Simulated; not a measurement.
# The cost of calculations on Ca5Ag3

The system is a crystal of composition Ca5Ag3. A relaxation of cell and atoms at the r²SCAN level (16 atoms, 6×6×6 k mesh) needed 2.0 min, on 8 threads of an Arm Neoverse V1. Every run below took under five minutes.

Starting cell: 16 atoms, space group I4/mcm, edges of 9.371 Å, angles of 129.7°, 129.7° and 73.9°, 29.69 Å³ per atom. Relaxations of cell and atoms, run with an electronic-structure code. Settings: a 6×6×6 k mesh; no spin polarisation.
- PBE (plane waves to 420 eV with PAW): 2.4 min on 4 threads of an Arm Neoverse V1; relaxed volume 29.95 Å³/atom, no gap
- r²SCAN (plane waves to 500 eV with PAW): 2.0 min on 8 threads of an Arm Neoverse V1; relaxed volume 29.56 Å³/atom, no gap

No cost ratio is given, since the runs differ in hardware and settings.

The r²SCAN run was launched with `dft run input.yaml --threads 8 --pin off --max-ram 20480MiB --backend cpu --events-out ev --progress --plain --runs-dir out`.

Times are wall-clock times, each measured once on a host shared with other jobs, which makes it rough. The times of the program are those of a development build of December 2026. Results belong to these settings; their convergence is not shown here.
